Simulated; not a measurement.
# What PBE and CCSD(T) cost for C2H15AlN4O3Ti

C2H15AlN4O3Ti has 26 atoms, and is taken here as neutral and with spin multiplicity 1. A run at the CCSD(T)/def2-TZVP level (432 basis functions) needed 61 s, on one NVIDIA H100 GPU and 4 threads of an AMD EPYC 7R13 (Zen 3). Every run below took under five minutes.

Neighbour distances include: Ti–Al 3.03 Å, Ti–O 2.10 Å, Ti–N 1.88 to 2.13 Å, Ti–C 2.94 Å. Single points, run with an electronic-structure code. Each one ran with one NVIDIA H100 GPU and 4 threads of an AMD EPYC 7R13 (Zen 3).

| Method | Basis | Energy (hartree) | Dipole (D) | Wall time | Notes |
| --- | --- | --- | --- | --- | --- |
| LDA | def2-TZVPP | −1615.17553 | 2.63 | 3.1 s | also forces |
| PBE-D4 | def2-TZVPP | −1621.47456 | 2.59 | 2.9 s | also forces |
| B97M-V | def2-TZVPP | −1622.05074 | 2.56 | 5.8 s | also forces |
| r²SCAN-D4 | def2-TZVPP | −1622.10842 | 2.60 | 4.6 s | also forces |
| B3LYP-D4 | def2-TZVPP | −1622.51283 | 2.62 | 5.5 s | also forces |
| PBE0-D4 | def2-TZVPP | −1621.52246 | 2.61 | 4.2 s | also forces |
| ωB97M-V | def2-TZVPP | −1622.14416 | 2.59 | 7.0 s | also forces |
| PBE-QIDH | def2-TZVPP | −1621.24050 | – | 5.8 s |  |
| MP2 | def2-TZVPP | −1620.23708 | – | 3.8 s |  |
| CCSD(T) | def2-TZVP (432 functions) | −1620.29132 | – | 61 s |  |

No ratio to PBE-D4/def2-TZVPP is drawn for the higher levels, because of different settings or a GPU on a shared host.

Each time is the wall time of a single run on a host shared with other jobs, which makes it rough. Other jobs may have used the GPU too. The program was a development build of December 2026, and later builds may differ in speed. Unless noted, its times include a search for a lower state from other starts. Results belong to these settings; their convergence is not shown here.
